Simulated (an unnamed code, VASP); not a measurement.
# Timings for CsAuSe: PBE, HSE06 and more

The system is a crystal of composition CsAuSe. A run at the HSE06 level (6 atoms, 2×2×2 k mesh) took 19 s in the unnamed code, on one NVIDIA H100 GPU and 2 threads of an AMD EPYC 7R13 (Zen 3).

Cell: 6 atoms, space group Cmcm, edges of 5.654, 5.654 and 7.032 Å, angles of 90°, 90° and 100.4°, 36.84 Å³ per atom. Single points, run with the unnamed code. Settings: no spin polarisation.
- PBE (plane waves to 420 eV with PAW; 4×4×4 mesh; also optical spectra): 2.3 min on 2 threads of an AMD EPYC 7R13 (Zen 3); gap 1.89 eV
- r²SCAN (plane waves to 500 eV with PAW; 4×4×4 mesh; also optical spectra): 3.8 min on 2 threads of an AMD EPYC 7R13 (Zen 3); gap 2.24 eV
- HSE06 (plane waves to 420 eV with PAW; 2×2×2 mesh; also forces, stress, bands on a path and fields on a grid): 19 s on one NVIDIA H100 GPU and 2 threads of an AMD EPYC 7R13 (Zen 3); gap 2.72 eV, pressure 0.5 GPa, largest force 0.024 eV/Å

No ratio to PBE is drawn for r²SCAN or HSE06, since the runs differ in hardware or settings.

The cell is the same as above. Single points with forces and stress, run with VASP 6.6.1. Settings: no spin polarisation.
- PBE (plane waves to 500 eV with PAW (Au, Cs_sv, Se); 6×6×4 mesh): gap 1.77 eV, pressure 1.1 GPa, largest force 0.186 eV/Å
- r²SCAN (plane waves to 550 eV with PAW (Au, Cs_sv, Se); 4×4×2 mesh): gap 2.22 eV, pressure 0.0 GPa, largest force 0.012 eV/Å
- HSE06 (plane waves to 400 eV with PAW (Au, Cs_sv, Se); 2×2×2 mesh; also fields on a grid): gap 2.74 eV, pressure 0.4 GPa, largest force 0.036 eV/Å

Each step of the HSE06 (VASP) run was launched with `mpirun -np 1 vasp_std > vasp.out`.

Each time is the wall time of a single run on a shared host, where other jobs can slow it. Other jobs may have used the GPU too. The times of the unnamed code are those of a development build of December 2026. Gaps are read on the k mesh, which can miss the band edges. The results hold for the settings shown, and need not be converged.
